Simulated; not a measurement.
# C2H8BGaS at 3 levels of theory: results, times and hardware

C2H8BGaS has 13 atoms, and is taken here as neutral and with spin multiplicity 1. A run at the CCSD(T)/def2-SVP level (132 basis functions) finished in 12 s, on 2 threads of an Intel Xeon 6975P-C (Granite Rapids).

Neighbour distances include: Ga–S 2.60 Å, Ga–C 1.98 to 2.09 Å, C–S 1.85 Å, B–C 1.50 Å. Single points, run with an electronic-structure code. Each run used 2 threads of an Intel Xeon 6975P-C (Granite Rapids).

| Method | Basis | Energy (hartree) | Correlation energy (hartree) | Wall time | Notes |
| --- | --- | --- | --- | --- | --- |
| MP2 | def2-TZVPP (295 functions) | −2426.76430 | −0.87671 | 11 s | 17 frozen orbitals |
| CCSD(T) | def2-SVP (132 functions) | −2426.19405 | −0.80897 | 12 s | 17 frozen orbitals |

No cost ratio is given, since the runs differ in settings.

Another geometry was used too. Neighbour distances include: Ga–S 2.49 Å, Ga–C 2.02 to 2.08 Å, C–S 1.88 Å, B–C 1.51 Å. Single point, computed with an electronic-structure code. Settings: def2-SVP (132 functions); no search from other starts. r²SCAN-D4 took 1.9 s on 2 threads of an Intel Xeon 6975P-C (Granite Rapids). Result: energy −2428.35048 hartree, HOMO–LUMO gap 4.62 eV.

The CCSD(T)/def2-SVP run was launched with `dft run input.yaml --threads 2 --pin off --max-ram 5220MiB --events-out events.jsonl --progress --plain --runs-dir runs`.

Times are wall-clock times, each measured once on a shared host, where other jobs can slow it. The program was a development build of December 2026, and later builds may differ in speed. Unless noted, its times include a search for a lower state from other starts. The results hold for the settings shown, and need not be converged.
